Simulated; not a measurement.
# Timings for CFInSi: HF and r²SCAN

CFInSi (SMILES F[C]=[Si+][In]) has 4 atoms, and is taken here with a charge of +1 and with spin multiplicity 2. A run at the r²SCAN-D4/def2-SVP level (72 basis functions) needed 7.8 s, on 1 thread of an Intel Xeon Platinum 8259CL (Cascade Lake). Every run below took under a minute.

Neighbour distances: In–Si 3.06 Å, Si–C 1.74 Å, C–F 1.30 Å. Single points, run with an electronic-structure code. Settings: unrestricted. Hardware for each run: 1 thread of an Intel Xeon Platinum 8259CL (Cascade Lake).

| Method | Basis | Energy (hartree) | Wall time | Notes |
| --- | --- | --- | --- | --- |
| r²SCAN-D4 | def2-SVP (72 functions) | −616.97593 | 7.8 s | no search from other starts; core potential |
| HF | STO-3G (46 functions) | −6103.64078 | 16 s |  |

No cost ratio is given, since the runs differ in settings. ⟨S²⟩ of the unrestricted determinant reaches 1.46, against 0.75 for a pure spin state.

The r²SCAN-D4/def2-SVP run was launched with `dft run input.yaml --threads 1 --pin off --max-ram 2610MiB --events-out events.jsonl --progress --plain --runs-dir runs`.

Times are wall-clock times, each measured once on a host shared with other jobs, which makes it rough. The program was a development build of December 2026, and later builds may differ in speed. Unless noted, its times include a search for a lower state from other starts. The results hold for the settings shown, and need not be converged.
